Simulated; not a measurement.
# AgInSe2: results and run times by method

The system is a crystal of composition AgInSe2. A run at the HSE06 level (16 atoms, 2×2×2 k mesh) took 2.1 min, on one NVIDIA H100 GPU and 2 threads of an AMD EPYC 7R13 (Zen 3). Every run below took under five minutes.

Cell: 16 atoms, space group Pna2_1, edges of 7.375, 8.652 and 7.051 Å, angles of 90°, 28.12 Å³ per atom. Single points with forces, stress and bands on a path, run with an electronic-structure code. Settings: no spin polarisation. Each run used one NVIDIA H100 GPU and 2 threads of an AMD EPYC 7R13 (Zen 3).

| Method | Basis | k mesh | Gap (eV) | Pressure (GPa) | Largest force (eV/Å) | Wall time | Notes |
| --- | --- | --- | --- | --- | --- | --- | --- |
| PBE | PAW, 420 eV | 4×4×4 | 0.10 | 1.6 | 0.190 | 22 s |  |
| r²SCAN | PAW, 500 eV | 4×4×4 | 0.52 | 0.0 | 0.002 | 18 s |  |
| HSE06 | PAW, 420 eV | 2×2×2 | 1.05 | 0.2 | 0.139 | 2.1 min | also fields on a grid |

No ratio to PBE is drawn for r²SCAN or HSE06, since the runs differ in settings.

Starting cell: 16 atoms, space group Pna2_1, edges of 7.466, 8.723 and 7.122 Å, angles of 90°, 28.99 Å³ per atom. Relaxation of cell and atoms, run with an electronic-structure code. Further output: fields on a grid. Settings: plane waves to 500 eV with PAW; a 4×4×4 k mesh; no spin polarisation. r²SCAN took 55 s on one NVIDIA H100 GPU and 2 threads of an AMD EPYC 7R13 (Zen 3). Result: relaxed volume 28.12 Å³/atom, gap 0.52 eV.

Each time is the wall time of a single run on a shared host, where other jobs can slow it. Other jobs may have used the GPU too. The program was a development build of December 2026, and later builds may differ in speed. Gaps are read on the k mesh, which can miss the band edges. The results hold for the settings shown, and need not be converged.
